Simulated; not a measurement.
# Timings for ZnSiH2Se: PBE0 and CCSD(T)

ZnSiH2Se (SMILES [SiH]#[Se][ZnH]) has 5 atoms, and is taken here as neutral and with spin multiplicity 1. A run at the CCSD(T)/def2-TZVP level (145 basis functions) needed 2.0 min, on 1 thread of an Arm Neoverse V1. Every run below took under five minutes.

Neighbour distances: Zn–Se 2.33 Å, Si–Se 2.29 Å, Zn–H 1.54 Å, Si–H 1.53 Å. Single points, computed with an electronic-structure code. Each run used 1 thread of an Arm Neoverse V1.
- PBE0 (def2-TZVPD, 169 functions; also forces): 15 s; energy −4471.00208 hartree, HOMO–LUMO gap 3.93 eV, dipole 0.75 D
- CCSD(T) (def2-TZVP, 145 functions; 19 frozen orbitals): 2.0 min; energy −4468.77135 hartree, correlation energy −1.01269 hartree

No cost ratio is given, since the runs differ in settings.

The CCSD(T)/def2-TZVP run was launched with `dft run input.yaml --threads 1 --pin off --max-ram 2610MiB --events-out events.jsonl --progress --plain --runs-dir runs`.

Each time is the wall time of a single run on a host shared with other jobs, which makes it rough. The program was a development build of December 2026, and later builds may differ in speed. Unless noted, its times include a search for a lower state from other starts. Results belong to these settings; their convergence is not shown here.
